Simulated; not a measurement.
# C6H9FO6Si: results and run times by method

C6H9FO6Si (SMILES CC(=O)O[Si](F)(OC(C)=O)OC(C)=O) has 23 atoms, and is taken here as neutral and with spin multiplicity 1. A run at the CCSD(T)/def2-TZVPP level (571 basis functions) took 86 s, on one NVIDIA H100 GPU and 11 threads of an AMD EPYC 7R13 (Zen 3). Every run below took under five minutes.

Neighbour distances include: Si–F 1.57 Å, Si–O 1.64 Å, C–O 1.20 to 1.36 Å, C–C 1.49 Å. Single points, run with an electronic-structure code. Each one ran with one NVIDIA H100 GPU and 11 threads of an AMD EPYC 7R13 (Zen 3).

| Method | Basis | Energy (hartree) | Correlation energy (hartree) | HOMO–LUMO gap (eV) | Dipole (D) | Wall time | Notes |
| --- | --- | --- | --- | --- | --- | --- | --- |
| BLYP-D4 | def2-TZVPP (571 functions) | −1075.23545 | – | 5.09 | – | 2.7 s |  |
| revPBE-D4 | def2-TZVPP (571 functions) | −1075.10708 | – | 5.09 | – | 2.6 s |  |
| B97M-V | def2-TZVPP (571 functions) | −1075.13221 | – | 5.98 | – | 3.4 s |  |
| r²SCAN-D4 | def2-TZVPP (571 functions) | −1074.95769 | – | 5.70 | 2.65 | 3.3 s | also forces |
| HSE06-D4 | def2-TZVPP (571 functions) | −1074.36060 | – | 7.10 | – | 3.1 s |  |
| PBE0-D4 | def2-TZVPP (571 functions) | −1074.40500 | – | 7.90 | – | 2.8 s |  |
| r²SCAN0-D4 | def2-TZVPP (571 functions) | −1074.84177 | – | 8.33 | – | 3.1 s |  |
| B2PLYP | def2-TZVPP (571 functions) | −1074.70451 | – | – | – | 4.9 s | 18 frozen orbitals |
| MP2 | def2-QZVPP (1081 functions) | −1073.60111 | −2.90549 | – | – | 7.0 s | 18 frozen orbitals |
| RPA@PBE | def2-TZVPP (571 functions) | −1074.64700 | −4.17333 | – | – | 4.9 s | 18 frozen orbitals |
| CCSD(T) | def2-TZVPP (571 functions) | −1073.49867 | −2.84895 | – | – | 86 s | 18 frozen orbitals |

No ratio to BLYP-D4/def2-TZVPP is drawn for the higher levels, because of different settings or a GPU on a shared host.

The CCSD(T)/def2-TZVPP run was launched with `dft run in.yaml --threads 11 --pin off --events-out ev --progress --plain --max-ram 174080MiB --backend cuda --devices 0, --max-vram 75GiB`.

Times are wall-clock times, each measured once on a shared host, where other jobs can slow it. The program was a development build of December 2026, and later builds may differ in speed. Unless noted, its times include a search for a lower state from other starts. The results hold for the settings shown, and need not be converged.
